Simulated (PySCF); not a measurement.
# How long does B3LYP take for C5H5N3O?

C5H5N3O (SMILES C=Cc1nc(N=C)no1) has 14 atoms, and is taken here as neutral and with spin multiplicity 1. An NMR calculation at the B3LYP/pcSseg-1 level (178 basis functions) finished in 20 s in PySCF, on 1 thread of an Arm Neoverse V2.

Neighbour distances include: N–O 1.36 Å, C–O 1.34 Å, C–N 1.25 to 1.37 Å, C–C 1.33 to 1.44 Å. NMR calculations, run with PySCF 2.14.0 (with in-house routines). Settings: pcSseg-1 (178 functions); density fitting. Hardware for each run: 1 thread of an Arm Neoverse V2.
- B3LYP: 20 s; mean C shielding 23.2 ppm, mean H shielding 24.67 ppm, HOMO–LUMO gap 4.95 eV
- PBE0 (also field gradients): 21 s; mean C shielding 28.4 ppm, mean H shielding 24.43 ppm, HOMO–LUMO gap 5.36 eV

No ratio is drawn from the two times, since the runs differ in settings.

Each time is the wall time of a single run on a shared host, where other jobs can slow it. The results hold for the settings shown, and need not be converged.
